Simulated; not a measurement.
# The cost of calculations on As4P

As4P has 5 atoms, and is taken here with a charge of +1 and with spin multiplicity 1. A run at the PBE0-D4/def2-TZVP level (229 basis functions) took 7.0 s, on 4 threads of an Arm Neoverse V2. Every run below took under ten seconds.

Neighbour distances: As–As 2.47 to 2.51 Å, As–P 2.33 to 2.40 Å. Single points, computed with an electronic-structure code. Settings: def2-TZVP (229 functions); no search from other starts. Hardware for each run: 4 threads of an Arm Neoverse V2.
- PBE-D4 (started from an earlier run): 2.7 s; energy −9283.23293 hartree, HOMO–LUMO gap 1.03 eV
- r²SCAN-D4 (started from an earlier run): 7.5 s; energy −9284.63133 hartree, HOMO–LUMO gap 1.15 eV
- PBE0-D4: 7.0 s; energy −9283.48956 hartree, HOMO–LUMO gap 2.51 eV

No ratio to PBE-D4 is drawn for r²SCAN-D4 or PBE0-D4, because of different settings or a start from an earlier run.

The PBE0-D4 run was launched with `dft run in.yaml --threads 4 --pin off --events-out ev --progress --plain --max-ram 8704MiB`.

Each time is the wall time of a single run on a host shared with other jobs, which makes it rough. The program was a development build of December 2026, and later builds may differ in speed. Results belong to these settings; their convergence is not shown here.
